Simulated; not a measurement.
CRh at 7 levels of theory: results, times and hardware

CRh (SMILES [C]#[Rh]) has 2 atoms, and is taken here as neutral and with spin multiplicity 2. A run at the PBE0-D4/def2-SVP level (45 basis functions) finished in 1.5 s, on 2 threads of a virtual AMD Turin (Zen 5).

Neighbour distances: Rh–C 1.59 Å. Single points, computed with an electronic-structure code. Settings: unrestricted; core potential. Each one ran with 2 threads of a virtual AMD Turin (Zen 5).

Method     Basis                    Energy (hartree)  Wall time  Notes
LDA        def2-TZVPP               −148.02697        2.3 s
PBE-D4     def2-TZVPP               −148.55297        3.6 s
r²SCAN-D4  def2-TZVPP               −148.58126        5.0 s
B3LYP-D4   def2-TZVPP               −148.60225        1.8 s
PBE0-D4    def2-SVP (45 functions)  −148.41516        1.5 s
ωB97M-V    def2-TZVPP               −148.45124        7.3 s
B2PLYP     def2-TZVPP               −148.45999        4.0 s      1 frozen orbital

No ratio to PBE-D4/def2-TZVPP is drawn for the higher levels, because of different settings or searches for a lower state.

The PBE0-D4/def2-SVP run was launched with:
    dft run input.yaml --threads 2 --pin off --max-ram 5120MiB --backend cpu --events-out ev --progress --plain --runs-dir out

Times are wall-clock times, each measured once on a host shared with other jobs, which makes it rough. The program was a development build of December 2026, and later builds may differ in speed. Unless noted, its times include a search for a lower state from other starts. The results hold for the settings shown, and need not be converged.
